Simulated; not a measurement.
TaSF3: results and run times by method

TaSF3 (SMILES [F][Ta]([F])([F])=[S]) has 5 atoms, and is taken here as neutral and with spin multiplicity 1. A run at the CCSD(T)/def2-TZVPP level (191 basis functions) took 97 s, on 4 threads of an Arm Neoverse V1. Every run below took under five minutes.

Neighbour distances: Ta–S 2.15 Å, Ta–F 1.86 Å. Single points, run with an electronic-structure code. Settings: core potential. Each one ran with 4 threads of an Arm Neoverse V1.

Method      Basis                       Energy (hartree)  Correlation energy (hartree)  HOMO–LUMO gap (eV)  Dipole (D)  Wall time  Notes
LDA         def2-TZVPP (191 functions)  −751.82398        –                             4.15                –           0.90 s
revPBE-D4   def2-TZVPP (191 functions)  −755.08256        –                             4.24                –           1.4 s
B97M-V      def2-TZVPP (191 functions)  −754.97813        –                             4.68                –           6.0 s
r²SCAN-D4   def2-TZVPP (191 functions)  −755.07267        –                             4.62                1.70        4.0 s      also forces
HSE06-D4    def2-TZVPP (191 functions)  −754.72513        –                             5.45                –           2.2 s
PBE0-D4     def2-TZVPP (191 functions)  −754.74502        –                             6.23                –           1.9 s
r²SCAN0-D4  def2-TZVPP (191 functions)  −754.96033        –                             6.50                –           3.8 s
B2PLYP      def2-TZVPP (191 functions)  −754.79395        –                             –                   –           3.8 s      8 frozen orbitals
MP2         def2-QZVPP (322 functions)  −754.15070        −1.46188                      –                   –           8.0 s      8 frozen orbitals
RPA@PBE     def2-TZVPP (191 functions)  −754.51756        −1.94893                      –                   –           4.1 s      8 frozen orbitals
CCSD(T)     def2-TZVPP (191 functions)  −754.02670        −1.36380                      –                   –           97 s       8 frozen orbitals

At the same numerical settings on the same kind of machine, B2PLYP/def2-TZVPP took about 2.6 times as long as revPBE-D4/def2-TZVPP, RPA@PBE/def2-TZVPP about 2.8 times and CCSD(T)/def2-TZVPP about 67 times. No ratio to revPBE-D4/def2-TZVPP is drawn for r²SCAN-D4/def2-TZVPP or MP2/def2-QZVPP, since the runs differ in settings.

The CCSD(T)/def2-TZVPP run was launched with:
    dft run in.yaml --threads 4 --pin off --events-out ev --progress --plain --max-ram 10444MiB

Times are wall-clock times, each measured once on a host shared with other jobs, which makes it rough. The program was a development build of December 2026, and later builds may differ in speed. Unless noted, its times include a search for a lower state from other starts. Results belong to these settings; their convergence is not shown here.
